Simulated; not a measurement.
# The cost of calculations on CH2FGe

CH2FGe has 5 atoms, and is taken here with a charge of +1 and with spin multiplicity 1. A run at the r²SCAN-D4/def2-SVP level (70 basis functions) finished in 2.9 s, on 1 thread of an AMD EPYC (Zen 3). Every run below took under ten seconds.

Neighbour distances: Ge–C 1.91 Å, F–H 0.95 Å, C–H 1.09 Å. No bond of normal length joins CHGe and HF, which come within 2.34 Å. Single points, computed with an electronic-structure code. Hardware for each run: 1 thread of an AMD EPYC (Zen 3).

| Method | Basis | Energy (hartree) | Wall time | Notes |
| --- | --- | --- | --- | --- |
| r²SCAN-D4 | def2-SVP (70 functions) | −2215.23687 | 2.9 s | no search from other starts |
| HF | STO-3G (30 functions) | −2187.93103 | 0.77 s |  |

No ratio is drawn from the two times, since the runs differ in settings.

The r²SCAN-D4/def2-SVP run was launched with `dft run input.yaml --threads 1 --pin off --max-ram 2610MiB --events-out events.jsonl --progress --plain --runs-dir runs`.

Each time is the wall time of a single run on a shared host, where other jobs can slow it. The program was a development build of December 2026, and later builds may differ in speed. Unless noted, its times include a search for a lower state from other starts. The results hold for the settings shown, and need not be converged.
